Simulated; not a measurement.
# The cost of calculations on SnNH3O

SnNH3O has 6 atoms, and is taken here as neutral and with spin multiplicity 1. A run at the CCSD(T)/def2-TZVP level (130 basis functions) took 20 s, on 2 threads of an Arm Neoverse V2. Every run below took under a minute.

Neighbour distances include: Sn–O 2.53 Å, Sn–N 2.17 Å, N–O 1.48 Å, Sn–H 1.87 Å. Single points, computed with an electronic-structure code. Each run used 2 threads of an Arm Neoverse V2.
- r²SCAN-D4 (def2-SVP, 69 functions; no search from other starts; core potential): 0.90 s; energy −345.89208 hartree, HOMO–LUMO gap 2.50 eV
- HF (STO-3G, 40 functions): 0.24 s; energy −6092.51596 hartree

No cost ratio is given, since the runs differ in settings.

Another geometry was used too. Neighbour distances include: Sn–O 2.34 Å, Sn–N 2.18 Å, N–O 1.48 Å, Sn–H 1.79 Å. Single point, run with an electronic-structure code. Settings: def2-TZVP (130 functions); core potential. CCSD(T) (6 frozen orbitals) took 20 s on 2 threads of an Arm Neoverse V2. Result: energy −345.16962 hartree, correlation energy −0.79776 hartree.

The CCSD(T)/def2-TZVP run was launched with `dft run input.yaml --threads 2 --pin off --max-ram 5220MiB --events-out events.jsonl --progress --plain --runs-dir runs`.

Times are wall-clock times, each measured once on a host shared with other jobs, which makes it rough. The times of the program are those of a development build of December 2026. Unless noted, its times include a search for a lower state from other starts. The results hold for the settings shown, and need not be converged.
